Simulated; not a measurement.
# Timings for C2H3B: r²SCAN and PBE0

C2H3B (SMILES B1C=C1) has 6 atoms, and is taken here as neutral and with spin multiplicity 3, which need not be its ground state. A run at the PBE0/def2-TZVPD level (138 basis functions) took 11 s, on 1 thread of an Arm Neoverse V1. Every run below took under a minute.

Neighbour distances: C–C 1.35 Å, B–C 1.48 Å, C–H 1.09 Å, B–H 1.19 Å. Single point, computed with an electronic-structure code. Settings: def2-TZVPD (138 functions); unrestricted. PBE0 took 11 s on 1 thread of an Arm Neoverse V1. Result: energy −102.51056 hartree.

Another geometry was used too. Neighbour distances: C–C 1.35 Å, B–C 1.48 Å, C–H 1.07 Å, B–H 1.15 Å. Single point, run with an electronic-structure code. Settings: def2-SVP (57 functions); unrestricted; no search from other starts. r²SCAN-D4 took 2.1 s on 1 thread of an Arm Neoverse V1. Result: energy −102.46315 hartree.

The PBE0/def2-TZVPD run was launched with `dft run input.yaml --threads 1 --pin off --max-ram 2610MiB --events-out events.jsonl --progress --plain --runs-dir runs`.

Times are wall-clock times, each measured once on a host shared with other jobs, which makes it rough. The times of the program are those of a development build of December 2026. Unless noted, its times include a search for a lower state from other starts. Results belong to these settings; their convergence is not shown here.
